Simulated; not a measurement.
# SiI2Cl2: results and run times by method

SiI2Cl2 (SMILES Cl[Si](Cl)(I)I) has 5 atoms, and is taken here as neutral and with spin multiplicity 3, which need not be its ground state. A run at the PBE0/def2-TZVPD level (253 basis functions) took 82 s, on 2 threads of an Intel Xeon Platinum 8488C (Sapphire Rapids).

Neighbour distances: Si–I 2.43 Å, Si–Cl 2.05 Å. Single point, run with an electronic-structure code. Settings: def2-TZVPD (253 functions); unrestricted; core potential. PBE0 took 82 s on 2 threads of an Intel Xeon Platinum 8488C (Sapphire Rapids). Result: energy −1804.98761 hartree.

Another geometry was used too. Neighbour distances: Si–I 2.46 Å, Si–Cl 2.01 Å. Single point, run with an electronic-structure code. Settings: def2-SVP (106 functions); unrestricted; no search from other starts; core potential. r²SCAN-D4 took 2.7 s on 2 threads of an Intel Xeon Platinum 8488C (Sapphire Rapids). Result: energy −1805.09380 hartree.

The PBE0/def2-TZVPD run was launched with `dft run input.yaml --threads 2 --pin off --max-ram 5220MiB --events-out events.jsonl --progress --plain --runs-dir runs`.

Times are wall-clock times, each measured once on a host shared with other jobs, which makes it rough. The times of the program are those of a development build of December 2026. Unless noted, its times include a search for a lower state from other starts. Results belong to these settings; their convergence is not shown here.
